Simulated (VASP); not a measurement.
# Co10PtSi24: results and run times by method

The system is a supercell of composition Co10PtSi24. A run at the r²SCAN level (35 atoms, 3×3×2 k mesh) took 92 min in VASP, with 1 MPI rank on an Intel Xeon (Emerald Rapids).

Cell: 35 atoms, edges of 7.581, 7.581 and 11.371 Å, angles of 60°, 13.20 Å³ per atom. Single points with forces and stress, computed with VASP 6.6.1. Settings: a 3×3×2 k mesh; no spin polarisation.
- PBE (plane waves to 520 eV with PAW (Co, Pt, Si)): 32 min with 1 MPI rank on an Intel Xeon; no gap, pressure 1.8 GPa, largest force 0.016 eV/Å
- PBEsol (plane waves to 520 eV with PAW (Co, Pt, Si)): 32 min with 1 MPI rank on an Intel Xeon; no gap, pressure −2.7 GPa, largest force 0.134 eV/Å
- r²SCAN (plane waves to 580 eV with PAW (Co, Pt, Si); also fields on a grid): 92 min with 1 MPI rank on an Intel Xeon (Emerald Rapids); no gap, pressure −2.7 GPa, largest force 0.189 eV/Å

No ratio to PBE is drawn for r²SCAN, since the runs differ in hardware and settings. The time of r²SCAN includes a first step with PBE, which took 30 min.

Each step of the r²SCAN run was launched with `mpirun -np 1 vasp_std > vasp.out`.

Times are wall-clock times, each measured once on a host shared with other jobs, which makes it rough. The results hold for the settings shown, and need not be converged.
